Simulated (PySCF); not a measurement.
# C6H10O: results and run times by method

C6H10O (SMILES CC(C)C=CC=O) has 17 atoms, and is taken here as neutral and with spin multiplicity 1. An NMR calculation at the PBE0/pcSseg-1 level (169 basis functions) finished in 45 s in PySCF, on 1 thread of an AMD EPYC. Every run below took under five minutes.

Neighbour distances: C–O 1.21 Å, C–C 1.33 to 1.53 Å, C–H 1.08 to 1.11 Å. NMR calculations, run with PySCF 2.14.0 (with in-house routines). Settings: density fitting. Each one ran with 1 thread of an AMD EPYC.

| Method | Basis | Mean C shielding (ppm) | Mean H shielding (ppm) | HOMO–LUMO gap (eV) | Wall time |
| --- | --- | --- | --- | --- | --- |
| HCTH407 | def2-SVP (148 functions) | 103.3 | 28.62 | 3.01 | 66 s |
| PBE0 | pcSseg-1 (169 functions) | 90.7 | 28.47 | 5.61 | 45 s |

No cost ratio is given, since the runs differ in settings.

Each time is the wall time of a single run on a host shared with other jobs, which makes it rough. The results hold for the settings shown, and need not be converged.
